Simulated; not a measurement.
Si14H22 at 8 levels of theory: results, times and hardware

Si14H22 has 36 atoms, and is taken here as neutral and with spin multiplicity 1. A run at the CCSD(T)/def2-SVP level (362 basis functions) took 28 s, on one NVIDIA H100 GPU and 2 threads of an AMD EPYC 7R13 (Zen 3), building on an earlier run.

Neighbour distances: Si–Si 2.35 to 2.38 Å, Si–H 1.50 to 1.51 Å. Single points, run with an electronic-structure code. Settings: no search from other starts. Hardware for each run: one NVIDIA H100 GPU and 2 threads of an AMD EPYC 7R13 (Zen 3).

Method     Basis                      Energy (hartree)  Correlation energy (hartree)  HOMO–LUMO gap (eV)  Dipole (D)  Wall time  Notes
PBE-D4     def2-SVP (362 functions)   −4062.83523       –                             1.07                –           2.9 s      started from an earlier run
r²SCAN-D4  def2-TZVP (650 functions)  −4065.92994       –                             1.27                –           6.5 s      density fitting; started from an earlier run
HF         6-31G (226 functions)      −4057.13151       –                             7.44                –           2.9 s
B3LYP-D4   6-31G (226 functions)      −4065.96637       –                             2.28                –           4.1 s
HSE06-D4   def2-TZVP (650 functions)  −4064.54702       –                             1.90                0.33        11 s       density fitting; started from an earlier run; also forces
PBE0-D4    def2-SVP (362 functions)   −4063.25128       –                             2.64                –           4.6 s      started from an earlier run
RPA@PBE    def2-SVP (362 functions)   −4059.04984       −2.64824                      –                   –           6.0 s      70 frozen orbitals; started from an earlier run
CCSD(T)    def2-SVP (362 functions)   −4058.22829       −1.65735                      –                   –           28 s       70 frozen orbitals; started from an earlier run

No ratio to PBE-D4/def2-SVP is drawn for the higher levels, because of different settings or a start from an earlier run.

The CCSD(T)/def2-SVP run was launched with:
    dft run in.yaml --threads 2 --pin off --events-out ev --progress --plain --max-ram 22528MiB --backend cuda --devices 0, --max-vram 18GiB

Times are wall-clock times, each measured once on a host shared with other jobs, which makes it rough. Other jobs may have used the GPU too. The times of the program are those of a development build of December 2026. Results belong to these settings; their convergence is not shown here.
